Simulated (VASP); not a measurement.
# Pt2Te at 2 levels of theory: results, times and hardware

The system is a crystal of composition Pt2Te. A run at the r²SCAN level (6 atoms, 8×8×8 k mesh) took 17 min in VASP, with 1 MPI rank on an Intel Xeon.

Cell: 6 atoms, space group I4/mcm, edges of 5.568 Å, angles of 121.5°, 121.5° and 87.4°, 19.86 Å³ per atom. Single points with forces and stress, computed with VASP 6.6.1. Settings: an 8×8×8 k mesh; no spin polarisation.
- PBE (plane waves to 520 eV with PAW (Pt, Te); also fields on a grid): 6.8 min with 1 MPI rank on an Intel Xeon Platinum 8259CL (Cascade Lake); no gap, pressure −0.3 GPa, largest force 0.001 eV/Å
- r²SCAN (plane waves to 550 eV with PAW (Pt, Te)): 17 min with 1 MPI rank on an Intel Xeon; no gap, pressure −3.4 GPa, largest force 0.048 eV/Å

No cost ratio is given, since the runs differ in hardware and settings. The time of r²SCAN includes a first step with PBE, which took 4.5 min.

Each step of the r²SCAN run was launched with `mpirun -np 1 vasp_std > vasp.out`.

Each time is the wall time of a single run on a shared host, where other jobs can slow it. The results hold for the settings shown, and need not be converged.
